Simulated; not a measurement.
# SnGeH2O: results and run times by method

SnGeH2O (SMILES [O]1[Ge][SnH2]1) has 5 atoms, and is taken here as neutral and with spin multiplicity 1. A run at the r²SCAN-D4/def2-SVP level (82 basis functions) needed 1.4 s, on 2 threads of an Arm Neoverse V1. Every run below took under ten seconds.

Neighbour distances: Sn–Ge 3.06 Å, Sn–O 2.46 Å, Ge–O 1.61 Å, Sn–H 1.83 to 1.86 Å. Single points, computed with an electronic-structure code. Each run used 2 threads of an Arm Neoverse V1.
- r²SCAN-D4 (def2-SVP, 82 functions; no search from other starts; core potential): 1.4 s; energy −2367.42756 hartree
- HF (STO-3G, 52 functions): 0.44 s; energy −8089.96254 hartree

No ratio is drawn from the two times, since the runs differ in settings.

The r²SCAN-D4/def2-SVP run was launched with `dft run input.yaml --threads 2 --pin off --max-ram 4350MiB --events-out events.jsonl --progress --plain --runs-dir runs`.

Each time is the wall time of a single run on a host shared with other jobs, which makes it rough. The program was a development build of December 2026, and later builds may differ in speed. Unless noted, its times include a search for a lower state from other starts. The results hold for the settings shown, and need not be converged.
